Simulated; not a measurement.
# How long does HSE06 take for Ba7Hf8O24?

The system is a supercell of composition Ba7Hf8O24 with a charge of −2 per cell. A run at the HSE06 level (39 atoms, 1×1×1 shifted k mesh) needed 10 s, on one NVIDIA GB200 GPU and 8 threads of an Arm Neoverse V2. Every run below took under a minute.

Cell: 39 atoms, edges of 8.315 Å, angles of 90°, 14.74 Å³ per atom. Single point with forces, populations and analysis of states, run with an electronic-structure code. Settings: plane waves to 420 eV with PAW; a 1×1×1 shifted k mesh; no spin polarisation; symmetry off. HSE06 took 10 s on one NVIDIA GB200 GPU and 8 threads of an Arm Neoverse V2. Result: gap 6.11 eV, largest force 0.061 eV/Å.

Starting cell: 39 atoms, edges of 8.315 Å, angles of 90°, 14.74 Å³ per atom. Its atoms' positions may differ from those above. Relaxation of the atoms, run with an electronic-structure code. Further output: populations. Settings: plane waves to 420 eV with PAW; a 1×1×1 shifted k mesh; no spin polarisation; symmetry off. PBEsol took 2.6 s on one NVIDIA GB200 GPU and 8 threads of an Arm Neoverse V2. Result: gap 4.43 eV.

The HSE06 run was launched with `dft run in.yaml --threads 8 --pin off --max-ram 118750MiB --runs-dir r --events-out ev --progress --plain --backend cuda --devices 0, --max-vram 170GiB`.

Each time is the wall time of a single run on a shared host, where other jobs can slow it. Other jobs may have used the GPU too. The program was a development build of December 2026, and later builds may differ in speed. Gaps lie between the cell's highest filled and lowest empty level on the k mesh. The 1×1×1 mesh is coarse, and a denser one would cost more. Results belong to these settings; their convergence is not shown here.
